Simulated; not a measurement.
# C4H3FO3: results and run times by method

C4H3FO3 (SMILES Cc1oc([O-])c(F)[o+]1) has 11 atoms, and is taken here as neutral and with spin multiplicity 1. A run at the r²SCAN-D4/def2-SVP level (127 basis functions) needed 1.1 s, on 2 threads of an AMD EPYC 9R45 (Zen 5). Every run below took under ten seconds.

Neighbour distances: C–F 1.33 Å, C–O 1.20 to 1.47 Å, C–C 1.40 to 1.48 Å, C–H 1.09 Å. Single points, run with an electronic-structure code. Each one ran with 2 threads of an AMD EPYC 9R45 (Zen 5).
- r²SCAN-D4 (def2-SVP, 127 functions; no search from other starts): 1.1 s; energy −479.08272 hartree
- HF (STO-3G, 43 functions): 0.22 s; energy −470.83005 hartree

No cost ratio is given, since the runs differ in settings.

The r²SCAN-D4/def2-SVP run was launched with `dft run input.yaml --threads 2 --pin off --max-ram 4350MiB --events-out events.jsonl --progress --plain --runs-dir runs`.

Times are wall-clock times, each measured once on a host shared with other jobs, which makes it rough. The times of the program are those of a development build of December 2026. Unless noted, its times include a search for a lower state from other starts. The results hold for the settings shown, and need not be converged.
